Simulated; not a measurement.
# What PBE and B3LYP cost for C2H3O2S

C2H3O2S has 8 atoms, and is taken here with a charge of −1 and with spin multiplicity 1. A geometry optimisation at the B3LYP-D4/def2-TZVPPD level (256 basis functions) took 24 s, on 4 threads of an Intel Xeon 6975P-C (Granite Rapids). Every run below took under five minutes.

Neighbour distances at the start include: C–S 1.84 Å, C–O 1.23 to 1.33 Å, C–C 1.54 Å, O–H 1.06 Å. Geometry optimisations, computed with an electronic-structure code.
- PBE-D4 (def2-SVPD, 137 functions): 14 s on 4 threads of an Arm Neoverse N1; energy −626.06063 hartree
- r²SCAN-D4 (def2-TZVPPD, 256 functions): 19 s on 4 threads of an Intel Xeon 6975P-C (Granite Rapids); energy −626.70774 hartree
- HF (6-31G*, 85 functions): 11 s on 4 threads of an Arm Neoverse N1; energy −624.76389 hartree
- B3LYP-D4 (def2-TZVPPD, 256 functions): 24 s on 4 threads of an Intel Xeon 6975P-C (Granite Rapids); energy −626.87973 hartree
- PBE0-D4 (def2-TZVPPD, 256 functions): 74 s on 4 threads of an Arm Neoverse N1; energy −626.46568 hartree

No ratio to PBE-D4/def2-SVPD is drawn for r²SCAN-D4/def2-TZVPPD, B3LYP-D4/def2-TZVPPD or PBE0-D4/def2-TZVPPD, since the runs differ in hardware or settings.

The B3LYP-D4/def2-TZVPPD run was launched with `dft run input.yaml --threads 4 --pin off --max-ram 10240MiB --backend cpu --events-out ev --progress --plain --runs-dir out`.

Each time is the wall time of a single run on a shared host, where other jobs can slow it. The program was a development build of December 2026, and later builds may differ in speed. Unless noted, its times include a search for a lower state from other starts. The results hold for the settings shown, and need not be converged.
